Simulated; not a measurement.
# The cost of calculations on C3H7BOS

C3H7BOS (SMILES CC1COBS1) has 13 atoms, and is taken here as neutral and with spin multiplicity 1. A run at the CCSD(T)/def2-SVP level (123 basis functions) finished in 22 s, on 2 threads of an Intel Xeon at 2.7 GHz. Every run below took under a minute.

Neighbour distances include: C–S 1.86 Å, B–S 1.81 Å, C–O 1.43 Å, B–O 1.36 Å. Single points, run with an electronic-structure code. Each one ran with 2 threads of an Intel Xeon at 2.7 GHz.

| Method | Basis | Energy (hartree) | Correlation energy (hartree) | Wall time | Notes |
| --- | --- | --- | --- | --- | --- |
| MP2 | def2-TZVPP (295 functions) | −615.94190 | −1.01841 | 11 s | 10 frozen orbitals |
| CCSD(T) | def2-SVP (123 functions) | −615.44351 | −0.90305 | 22 s | 10 frozen orbitals |

No cost ratio is given, since the runs differ in settings.

Another geometry was used too. Neighbour distances include: C–S 1.85 Å, B–S 1.79 Å, C–O 1.41 Å, B–O 1.33 Å. Single point, computed with an electronic-structure code. Settings: def2-SVP (123 functions); no search from other starts. r²SCAN-D4 took 2.5 s on 2 threads of an Intel Xeon at 2.7 GHz. Result: energy −616.42785 hartree.

The CCSD(T)/def2-SVP run was launched with `dft run input.yaml --threads 2 --pin off --max-ram 4350MiB --events-out events.jsonl --progress --plain --runs-dir runs`.

Each time is the wall time of a single run on a shared host, where other jobs can slow it. The program was a development build of December 2026, and later builds may differ in speed. Unless noted, its times include a search for a lower state from other starts. The results hold for the settings shown, and need not be converged.
